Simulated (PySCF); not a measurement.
# The cost of calculations on C6H12O2Si

C6H12O2Si (SMILES C=CCC1COC[SiH2]O1) has 21 atoms, and is taken here as neutral and with spin multiplicity 1. An NMR calculation at the WP04/cc-pVDZ level (190 basis functions) took 34 s in PySCF, on 1 thread of an Intel Xeon at 2.8 GHz. Every run below took under a minute.

Neighbour distances include: Si–O 1.62 Å, Si–C 1.91 Å, C–O 1.40 to 1.43 Å, C–C 1.32 to 1.53 Å. NMR calculations, computed with PySCF 2.14.0 (with in-house routines). Settings: density fitting. Each one ran with 1 thread of an Intel Xeon at 2.8 GHz.
- CAM-B3LYP (6-31G*, 154 functions): 34 s; mean C shielding 114.7 ppm, mean H shielding 28.34 ppm, HOMO–LUMO gap 9.60 eV
- WP04 (cc-pVDZ, 190 functions): 34 s; mean C shielding 107.1 ppm, mean H shielding 28.19 ppm, HOMO–LUMO gap 6.08 eV

No ratio is drawn from the two times, since the runs differ in settings.

Times are wall-clock times, each measured once on a host shared with other jobs, which makes it rough. The results hold for the settings shown, and need not be converged.
